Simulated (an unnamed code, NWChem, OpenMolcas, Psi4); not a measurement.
# BI3: results and run times by method

BI3 (SMILES IB(I)I) has 4 atoms, and is taken here as neutral and with spin multiplicity 1. A run at the CCSDT(Q)/STO-3G level (86 basis functions) took 11 s in the unnamed code, on 1 thread of an Arm Neoverse V1.

Neighbour distances: B–I 2.11 Å. Single points, computed with the unnamed code.

| Method | Basis | Energy (hartree) | Correlation energy (hartree) | HOMO–LUMO gap (eV) | Wall time | Hardware | Notes |
| --- | --- | --- | --- | --- | --- | --- | --- |
| BLYP | def2-SVP (92 functions) | −917.82056 | – | 3.03 | 8.1 s | 1 thread, Intel Xeon Platinum 8488C (Sapphire Rapids) | core potential |
| PBE | def2-SVP (92 functions) | −917.93272 | – | 3.02 | 9.3 s | 1 thread, Intel Xeon Platinum 8488C (Sapphire Rapids) | core potential |
| r²SCAN | def2-SVP (92 functions) | −918.33951 | – | 3.45 | 20 s | 1 thread, Intel Xeon Platinum 8488C (Sapphire Rapids) | core potential |
| HF | def2-SVP (92 functions) | −914.68932 | – | 10.62 | 7.5 s | 1 thread, Intel Xeon Platinum 8488C (Sapphire Rapids) | core potential |
| HSE06 | def2-SVP (92 functions) | −918.00781 | – | 4.10 | 14 s | 1 thread, Intel Xeon Platinum 8488C (Sapphire Rapids) | core potential |
| PBE0 | def2-SVP (92 functions) | −918.01370 | – | 4.86 | 15 s | 1 thread, Intel Xeon Platinum 8488C (Sapphire Rapids) | core potential |
| ωB97M-V | def2-SVP (92 functions) | −917.94270 | – | 8.82 | 87 s | 1 thread, Intel Xeon Platinum 8488C (Sapphire Rapids) | core potential |
| PBE-QIDH | def2-SVP (92 functions) | −917.14059 | – | – | 17 s | 1 thread, Intel Xeon Platinum 8488C (Sapphire Rapids) | 13 frozen orbitals; core potential |
| MP2 | def2-SVP (92 functions) | −915.13475 | −0.44543 | – | 11 s | 1 thread, Intel Xeon Platinum 8488C (Sapphire Rapids) | 13 frozen orbitals; core potential |
| RPA@PBE | def2-SVP (92 functions) | −915.33595 | −0.68313 | – | 22 s | 1 thread, Intel Xeon Platinum 8488C (Sapphire Rapids) | 13 frozen orbitals; core potential |
| CCSD(T) | def2-SVP (92 functions) | −915.16894 | −0.47962 | – | 62 s | 1 thread, Intel Xeon Platinum 8488C (Sapphire Rapids) | 13 frozen orbitals; core potential |
| CCSDT | STO-3G (86 functions) | −20576.62256 | −0.08570 | – | 9.6 s | 1 thread, Arm Neoverse V1 | 55 frozen orbitals |
| CCSDT(Q) | STO-3G (86 functions) | −20576.62241 | −0.08555 | – | 11 s | 1 thread, Arm Neoverse V1 | 55 frozen orbitals |

On like hardware and at like settings, PBE-QIDH/def2-SVP took about 1.8 times as long as PBE/def2-SVP, MP2/def2-SVP about 1.2 times and RPA@PBE/def2-SVP about 2.3 times. No ratio to PBE/def2-SVP is drawn for CCSD(T)/def2-SVP, CCSDT/STO-3G or CCSDT(Q)/STO-3G, since the runs differ in hardware or settings. MP2/def2-SVP gives 93 % of the correlation energy of CCSD(T)/def2-SVP.

The geometry is the same as above. Single points, computed with Psi4 1.11. Settings: def2-SVP (92 functions); core potential.

| Method | Energy (hartree) | Correlation energy (hartree) | HOMO–LUMO gap (eV) | Hardware | Notes |
| --- | --- | --- | --- | --- | --- |
| PBE | −917.93272 | – | 3.02 | 1 thread, AMD EPYC 9R45 (Zen 5) |  |
| r²SCAN | −918.33878 | – | 3.44 | 1 thread, Intel Xeon Platinum 8488C (Sapphire Rapids) |  |
| HF | −914.68932 | – | 10.62 | 1 thread, AMD EPYC 9R45 (Zen 5) |  |
| ωB97M-V | −917.94264 | – | 8.82 | 1 thread, AMD EPYC 9R45 (Zen 5) |  |
| DSD-PBEP86 | −916.48010 | – | – | 1 thread, Intel Xeon 6975P-C (Granite Rapids) | 13 frozen orbitals; density fitting for correlation |
| MP2 | −915.13475 | −0.44543 | – | 1 thread, AMD EPYC 9R45 (Zen 5) | 13 frozen orbitals |
| MP3 | −915.14791 | −0.45859 | – | 1 thread, Intel Xeon 6975P-C (Granite Rapids) | 13 frozen orbitals |
| CCSD | −915.15318 | −0.46386 | – | 1 thread, AMD EPYC 9R45 (Zen 5) | 13 frozen orbitals |

MP2 gives 96 % of the correlation energy of CCSD.

The geometry is the same as above. Single points, computed with NWChem 7.3.0. Settings: def2-SVP (92 functions); core potential.

| Method | Energy (hartree) | Correlation energy (hartree) | HOMO–LUMO gap (eV) | Hardware | Notes |
| --- | --- | --- | --- | --- | --- |
| PBE | −917.93272 | – | – | 1 thread, AMD EPYC 7B13 (Zen 3) | also forces |
| r²SCAN | −918.33951 | – | 3.45 | 1 thread, AMD EPYC 7B13 (Zen 3) | also forces |
| HF | −914.68932 | – | 10.62 | 1 thread, AMD EPYC 9R45 (Zen 5) | also forces |
| PBE0 | −918.01370 | – | 4.86 | 1 thread, AMD EPYC 7B13 (Zen 3) | also forces |
| B2PLYP | −917.13178 | – | – | 1 thread, Intel Xeon Platinum 8488C (Sapphire Rapids) | 13 frozen orbitals |
| MP2 | −915.13475 | −0.44543 | – | 1 thread, AMD EPYC 9R45 (Zen 5) | 13 frozen orbitals; also forces |
| CCSD(T) | −915.16894 | −0.47962 | – | 1 thread, AMD EPYC 7B13 (Zen 3) | 13 frozen orbitals |

MP2 gives 93 % of the correlation energy of CCSD(T).

The geometry is the same as above. Single points, run with OpenMolcas 26.06. Settings: def2-SVP (92 functions); core potential. Hardware for each run: 1 thread of an AMD EPYC 7R43 (Zen 3).

| Method | Energy (hartree) | Correlation energy (hartree) | HOMO–LUMO gap (eV) | Notes |
| --- | --- | --- | --- | --- |
| PBE | −917.93270 | – | 3.02 | also forces |
| r²SCAN | −918.33945 | – | 3.44 | also forces |
| HF | −914.68932 | – | 10.62 | also forces |
| PBE0 | −918.01368 | – | 4.86 | also forces |
| B2PLYP | −917.13177 | – | – | 13 frozen orbitals |
| MP2 | −915.13475 | −0.44543 | – | 13 frozen orbitals |

The CCSDT(Q)/STO-3G run was launched with `dft run job.yaml --threads 1 --pin off --max-ram 3480MiB --events-out events.jsonl --progress --plain --runs-dir runs`.

Times are wall-clock times, each measured once on a shared host, where other jobs can slow it. The unnamed code was a development build of December 2026, and later builds may differ in speed. Unless noted, its times include a search for a lower state from other starts. Results belong to these settings; their convergence is not shown here.
